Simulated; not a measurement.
# Timings for Co15Al16: PBE and r²SCAN

The system is a supercell of composition Co15Al16. A run at the r²SCAN level (31 atoms, 2×2×2 k mesh) needed 14 s, on 8 threads of an Intel Xeon Platinum 8488C (Sapphire Rapids).

Cell: 31 atoms, edges of 8.065 Å, angles of 60°, 11.97 Å³ per atom. Single points with forces, computed with an electronic-structure code. Settings: no spin polarisation. Each run used 8 threads of an Intel Xeon Platinum 8488C (Sapphire Rapids).
- PBE (plane waves to 420 eV with PAW (an earlier set); 4×4×4 mesh): 33 s; no gap, largest force 0.038 eV/Å
- r²SCAN (plane waves to 500 eV with PAW (an earlier set); 2×2×2 mesh): 14 s; no gap, largest force 0.129 eV/Å

No ratio is drawn from the two times, since the runs differ in settings.

The r²SCAN run was launched with `dft run input.yaml --threads 8 --pin off --max-ram 18841MiB --backend cpu --events-out ev --progress --plain --runs-dir out`.

Times are wall-clock times, each measured once on a shared host, where other jobs can slow it. The program was a development build of December 2026, and later builds may differ in speed. The 2×2×2 mesh is coarse, and a denser one would cost more. Results belong to these settings; their convergence is not shown here.
